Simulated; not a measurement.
# MgYNi4: results and run times by method

The system is a crystal of composition MgYNi4. A run at the r²SCAN level (6 atoms, 10×10×10 k mesh) finished in 58 s, on 1 thread of an Arm Neoverse V1.

Cell: 6 atoms, space group F-43m, edges of 4.909 Å, angles of 60°, 13.94 Å³ per atom. Single points with forces and stress, computed with an electronic-structure code. Settings: a 10×10×10 k mesh; no spin polarisation. Each one ran with 1 thread of an Arm Neoverse V1.

| Method | Basis | Gap (eV) | Pressure (GPa) | Largest force (eV/Å) | Wall time | Notes |
| --- | --- | --- | --- | --- | --- | --- |
| PBE | PAW, 420 eV | none | 3.8 | 0.103 | 34 s | also populations and fields on a grid |
| r²SCAN | PAW, 500 eV | none | −0.1 | 0.038 | 58 s |  |

No ratio is drawn from the two times, since the runs differ in settings.

The r²SCAN run was launched with `dft run input.yaml --threads 1 --pin off --max-ram 2560MiB --backend cpu --events-out ev --progress --plain --runs-dir out`.

Times are wall-clock times, each measured once on a shared host, where other jobs can slow it. The times of the program are those of a development build of December 2026. Results belong to these settings; their convergence is not shown here.
